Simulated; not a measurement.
MoH4 at 10 levels of theory: results, times and hardware

MoH4 has 5 atoms, and is taken here with a charge of +1 and with spin multiplicity 4, which need not be its ground state. A run at the CCSDT(Q)/def2-SVP level (51 basis functions) needed 5.8 min, on 1 thread of an Intel Xeon at 2.5 GHz. Every run below took under ten minutes.

Neighbour distances: Mo–H 1.85 Å. Single points, run with an electronic-structure code. Settings: def2-SVP (51 functions); core potential. Each one ran with 1 thread of an Intel Xeon at 2.5 GHz.

Method    Energy (hartree)  Correlation energy (hartree)  Wall time  Notes
PBE       −70.16817         –                             31 s       unrestricted
r²SCAN    −70.19095         –                             59 s       unrestricted
HF        −69.50003         –                             22 s       unrestricted
B3LYP     −70.19289         –                             10 s       unrestricted
HSE06     −70.14760         –                             11 s       unrestricted
ωB97M-V   −70.05112         –                             61 s       unrestricted
B2PLYP    −69.96279         –                             16 s       4 frozen orbitals; unrestricted
RPA@PBE   −69.75926         −0.27682                      35 s       4 frozen orbitals; unrestricted
CCSD(T)   −69.65867         −0.16315                      67 s       4 frozen orbitals; restricted open-shell
CCSDT(Q)  −69.66124         −0.16120                      5.8 min    4 frozen orbitals; unrestricted

No ratio to PBE is drawn for the higher levels, because of different settings or searches for a lower state. The T1 diagnostic reaches 0.066, so coupled cluster is less dependable here than usual. A busy host probably lengthened the runs of HF and CCSD(T).

The CCSDT(Q) run was launched with:
    dft run in.yaml --threads 1 --pin off --events-out ev --progress --plain --max-ram 2393MiB

Times are wall-clock times, each measured once on a shared host, where other jobs can slow it. The times of the program are those of a development build of December 2026. Unless noted, its times include a search for a lower state from other starts. Results belong to these settings; their convergence is not shown here.
